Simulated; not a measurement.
# Timings for C2H5NOSi: PBE, CCSD(T) and more

C2H5NOSi (SMILES OC1=NC[SiH2]1) has 10 atoms, and is taken here as neutral and with spin multiplicity 1. A run at the CCSD(T)/def2-TZVPP level (236 basis functions) finished in 95 s, on 4 threads of an Arm Neoverse V1. Every run below took under five minutes.

Neighbour distances include: Si–C 1.87 to 1.89 Å, C–O 1.33 Å, C–N 1.28 to 1.49 Å, Si–H 1.49 Å. Single points, computed with an electronic-structure code. Hardware for each run: 4 threads of an Arm Neoverse V1.

| Method | Basis | Energy (hartree) | Correlation energy (hartree) | HOMO–LUMO gap (eV) | Dipole (D) | Wall time | Notes |
| --- | --- | --- | --- | --- | --- | --- | --- |
| PBE-D4 | def2-TZVPP (236 functions) | −498.35817 | – | 4.55 | 0.67 | 2.1 s | also forces |
| r²SCAN-D4 | def2-TZVPP (236 functions) | −498.60360 | – | 4.98 | 0.74 | 4.2 s | also forces |
| B3LYP-D4 | def2-TZVPP (236 functions) | −498.77693 | – | 6.50 | 0.90 | 3.7 s | also forces |
| PBE0-D4 | def2-TZVPP (236 functions) | −498.39037 | – | 6.94 | – | 2.3 s |  |
| ωB97X-V | def2-TZVPP (236 functions) | −498.63142 | – | 11.32 | – | 6.5 s |  |
| B2PLYP | def2-TZVPP (236 functions) | −498.46024 | – | – | – | 4.6 s | 9 frozen orbitals |
| MP2 | def2-QZVPP (448 functions) | −497.90051 | −0.93995 | – | – | 18 s | 9 frozen orbitals |
| CCSD(T) | def2-TZVPP (236 functions) | −497.88943 | −0.94737 | – | – | 95 s | 9 frozen orbitals |

With matching settings and hardware, r²SCAN-D4/def2-TZVPP took about 2.0 times as long as PBE-D4/def2-TZVPP, and B3LYP-D4/def2-TZVPP about 1.7 times. No ratio to PBE-D4/def2-TZVPP is drawn for the other higher levels, since the runs differ in settings.

The CCSD(T)/def2-TZVPP run was launched with `dft run in.yaml --threads 4 --pin off --events-out ev --progress --plain --max-ram 10444MiB`.

Each time is the wall time of a single run on a shared host, where other jobs can slow it. The times of the program are those of a development build of December 2026. Unless noted, its times include a search for a lower state from other starts. The results hold for the settings shown, and need not be converged.
